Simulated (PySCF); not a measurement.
# How long does PBE0 take for AlH2SBr?

AlH2SBr has 5 atoms, and is taken here with a charge of +2 and with spin multiplicity 1. An NMR calculation at the PBE0/aug-pcSseg-2 level (243 basis functions) finished in 25 s in PySCF, on 1 thread of an Arm Neoverse V1.

Neighbour distances: S–Br 2.18 Å, S–H 1.37 Å. No bond of normal length joins Al and H2SBr, which come within 40.42 Å. TDDFT calculation with polarisability, computed with PySCF 2.14.0 (with in-house routines). Settings: def2-SVPD (108 functions); density fitting. CAM-B3LYP (6 singlets and 2 triplets) took 6.2 s on 1 thread of an Arm Neoverse V1. Result: lowest singlet excitation 3.73 eV, HOMO–LUMO gap 7.90 eV.

The geometry is the same as above. NMR calculation with field gradients, computed with PySCF 2.14.0 (with in-house routines). Settings: aug-pcSseg-2 (243 functions); density fitting. PBE0 took 25 s on 1 thread of an Arm Neoverse V1. Result: mean H shielding 24.08 ppm, HOMO–LUMO gap 5.55 eV.

Times are wall-clock times, each measured once on a shared host, where other jobs can slow it. Results belong to these settings; their convergence is not shown here.
